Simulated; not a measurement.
# What PBE and r²SCAN cost for W2Ge5

The system is a crystal of composition W2Ge5. A run at the r²SCAN level (7 atoms, 14×14×14 k mesh) finished in 3.3 min, on 1 thread of an Arm Neoverse V2.

Cell: 7 atoms, space group I4/mmm, edges of 10.985 Å, angles of 162.7°, 162.7° and 24.5°, 16.69 Å³ per atom. Single points with forces and stress, computed with an electronic-structure code. Settings: a 14×14×14 k mesh; no spin polarisation. Each one ran with 1 thread of an Arm Neoverse V2.

| Method | Basis | Gap (eV) | Pressure (GPa) | Largest force (eV/Å) | Wall time | Notes |
| --- | --- | --- | --- | --- | --- | --- |
| PBE | PAW, 420 eV | none | 0.0 | 0.003 | 6.9 min | also bands on a path, DOS, Bader charges, populations and fields on a grid |
| r²SCAN | PAW, 500 eV | none | −3.7 | 0.264 | 3.3 min |  |

No ratio is drawn from the two times, since the runs differ in settings.

The r²SCAN run was launched with `dft run input.yaml --threads 1 --pin off --max-ram 2560MiB --backend cpu --events-out ev --progress --plain --runs-dir out`.

Times are wall-clock times, each measured once on a host shared with other jobs, which makes it rough. The program was a development build of December 2026, and later builds may differ in speed. Results belong to these settings; their convergence is not shown here.
